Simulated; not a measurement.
# What HF and r²SCAN cost for CH4AgAl

CH4AgAl has 7 atoms, and is taken here as neutral and with spin multiplicity 1. A run at the r²SCAN-D4/def2-SVP level (83 basis functions) needed 2.5 s, on 1 thread of an Arm Neoverse V2. Every run below took under ten seconds.

Neighbour distances: Ag–Al 2.51 Å, Al–C 1.90 Å, Ag–H 1.54 to 1.55 Å, C–H 1.11 Å. Single points, run with an electronic-structure code. Each run used 1 thread of an Arm Neoverse V2.
- r²SCAN-D4 (def2-SVP, 83 functions; no search from other starts; core potential): 2.5 s; energy −429.63669 hartree
- HF (STO-3G, 45 functions): 0.70 s; energy −5425.12713 hartree

No ratio is drawn from the two times, since the runs differ in settings.

The r²SCAN-D4/def2-SVP run was launched with `dft run input.yaml --threads 1 --pin off --max-ram 2610MiB --events-out events.jsonl --progress --plain --runs-dir runs`.

Times are wall-clock times, each measured once on a host shared with other jobs, which makes it rough. The times of the program are those of a development build of December 2026. Unless noted, its times include a search for a lower state from other starts. Results belong to these settings; their convergence is not shown here.
